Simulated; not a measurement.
# NiF4: results and run times by method

NiF4 (SMILES [F][Ni]([F])([F])[F]) has 5 atoms, and is taken here as neutral and with spin multiplicity 5, which need not be its ground state. A geometry optimisation at the B2PLYP/x2c-TZVPPall level (188 basis functions) needed 12 min, on 4 threads of an Arm Neoverse N1.

Neighbour distances at the start: Ni–F 1.70 to 1.74 Å. Geometry optimisations, run with an electronic-structure code. Settings: x2c-TZVPPall (188 functions); unrestricted.
- PBE: 47 s on 4 threads of an Intel Xeon Platinum 8375C (Ice Lake); energy −1919.91604 hartree, dipole 0.00 D
- r²SCAN: 2.2 min on 4 threads of an Intel Xeon Platinum 8375C (Ice Lake); energy −1920.32556 hartree, dipole 0.00 D
- HF: 4.2 min on 4 threads of an Intel Xeon Platinum 8375C (Ice Lake); energy −1917.33293 hartree, dipole 1.77 D
- B3LYP: 3.8 min on 4 threads of an Arm Neoverse V1; energy −1920.50753 hartree, dipole 0.00 D
- PBE0: 3.7 min on 4 threads of an Arm Neoverse V1; energy −1919.83137 hartree, dipole 0.00 D
- B2PLYP (9 frozen orbitals): 12 min on 4 threads of an Arm Neoverse N1; energy −1920.05442 hartree

No ratio to PBE is drawn for the higher levels, because of different hardware or possibly different numbers of steps.

The B2PLYP run was launched with `dft run input.yaml --threads 4 --pin off --max-ram 8192MiB --backend cpu --events-out ev --progress --plain --runs-dir out`.

Times are wall-clock times, each measured once on a shared host, where other jobs can slow it. The program was a development build of December 2026, and later builds may differ in speed. Unless noted, its times include a search for a lower state from other starts. The results hold for the settings shown, and need not be converged.
